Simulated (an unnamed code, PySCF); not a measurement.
# Si2NH9: results and run times by method

Si2NH9 has 12 atoms, and is taken here as neutral and with spin multiplicity 1. A run at the CCSD(T)/def2-TZVPP level (241 basis functions) needed 60 s in the unnamed code, on 4 threads of an Arm Neoverse V2.

Neighbour distances: Si–Si 2.34 Å, Si–H 1.49 Å, N–H 1.01 Å. No bond of normal length joins Si2H6 and NH3, which come within 2.86 Å. The geometry need not be a minimum. Single points, computed with the unnamed code. Hardware for each run: 4 threads of an Arm Neoverse V2.

| Method | Basis | Energy (hartree) | Correlation energy (hartree) | HOMO–LUMO gap (eV) | Wall time | Notes |
| --- | --- | --- | --- | --- | --- | --- |
| LDA | def2-TZVPP (241 functions) | −636.31166 | – | – | 0.95 s |  |
| PBE-D4 | def2-TZVPP (241 functions) | −638.79675 | – | – | 1.4 s |  |
| B97M-V | def2-TZVPP (241 functions) | −639.02170 | – | – | 6.5 s |  |
| r²SCAN-D4 | def2-TZVPP (241 functions) | −639.08817 | – | – | 2.9 s |  |
| HF | STO-3G (32 functions) | −630.14760 | – | – | 0.10 s |  |
| B3LYP-D4 | def2-TZVPP (241 functions) | −639.24719 | – | – | 1.8 s |  |
| PBE0-D4 | def2-TZVPP (241 functions) | −638.86612 | – | 8.00 | 2.1 s |  |
| ωB97M-V | def2-TZVPP (241 functions) | −639.08106 | – | – | 6.5 s |  |
| PBE-QIDH | def2-TZVPP (241 functions) | −638.68340 | – | – | 3.8 s | 11 frozen orbitals |
| MP2 | def2-QZVPP (467 functions) | −638.14885 | −0.54130 | – | 15 s | 11 frozen orbitals |
| RPA@PBE | def2-TZVPP (241 functions) | −638.49211 | −0.95149 | – | 3.2 s | 11 frozen orbitals |
| CCSD(T) | def2-TZVPP (241 functions) | −638.17179 | −0.58512 | – | 60 s | 11 frozen orbitals |

At the same numerical settings on the same kind of machine, PBE-QIDH/def2-TZVPP took about 2.7 times as long as PBE-D4/def2-TZVPP, RPA@PBE/def2-TZVPP about 2.3 times and CCSD(T)/def2-TZVPP about 43 times. No ratio to PBE-D4/def2-TZVPP is drawn for MP2/def2-QZVPP, since the runs differ in settings.

Another geometry was used too. Neighbour distances: Si–N 1.73 Å, Si–H 1.48 to 1.49 Å, N–H 1.01 Å. No bond of normal length joins SiH4 and SiNH5, which come within 2.94 Å. Single points, run with PySCF 2.14.0. Settings: density fitting. Each one ran with 2 threads of an Intel Xeon 6975P-C (Granite Rapids).

| Method | Basis | Energy (hartree) | Correlation energy (hartree) | HOMO–LUMO gap (eV) | Dipole (D) | Notes |
| --- | --- | --- | --- | --- | --- | --- |
| PBE-D4 | def2-TZVPP (241 functions) | −638.80255 | – | 5.54 | 1.59 |  |
| r²SCAN-D4 | def2-TZVPP (241 functions) | −639.09881 | – | 6.36 | 1.60 |  |
| B3LYP-D4 | def2-TZVPP (241 functions) | −639.26035 | – | 7.28 | 1.57 |  |
| PBE-QIDH | def2-TZVPP (241 functions) | −638.69514 | – | – | – | 11 frozen orbitals |
| MP2 | def2-QZVPP (467 functions) | −638.16452 | −0.53541 | – | – | 11 frozen orbitals |
| CCSD(T) | def2-TZVPP (241 functions) | −638.18535 | −0.57780 | – | – | 11 frozen orbitals |

The CCSD(T)/def2-TZVPP (unnamed code) run was launched with `dft run in.yaml --threads 4 --pin off --events-out ev --progress --plain --max-ram 9574MiB`.

Times are wall-clock times, each measured once on a host shared with other jobs, which makes it rough. The unnamed code was a development build of December 2026, and later builds may differ in speed. Unless noted, its times include a search for a lower state from other starts. The results hold for the settings shown, and need not be converged.
